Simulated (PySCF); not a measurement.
C4H5O: results and run times by method

C4H5O (SMILES C=[C]C(C)=O) has 10 atoms, and is taken here as neutral and with spin multiplicity 2. A run at the B3LYP-D3(BJ)/def2-TZVP level (185 basis functions) took 22 s in PySCF, on 1 thread of an Arm Neoverse N1. Every run below took under a minute.

Neighbour distances: C–O 1.23 Å, C–C 1.30 to 1.51 Å, C–H 1.10 Å. Single points, run with PySCF 2.14.0 (with in-house routines). Settings: def2-TZVP (185 functions); unrestricted; density fitting. Each run used 1 thread of an Arm Neoverse N1.

Method        Energy (hartree)  Dipole (D)  Wall time
OPBE          −230.54216        3.04        31 s
B3LYP-D3(BJ)  −230.66555        3.24        22 s
LC-ωPBE       −230.48498        3.32        40 s
PBE0-D3(BJ)   −230.37952        3.22        22 s

With matching settings and hardware, PBE0-D3(BJ) took about 0.70 times as long as OPBE. A ratio under one can come from fewer iterations or a quieter host.

Each time is the wall time of a single run on a host shared with other jobs, which makes it rough. The results hold for the settings shown, and need not be converged.
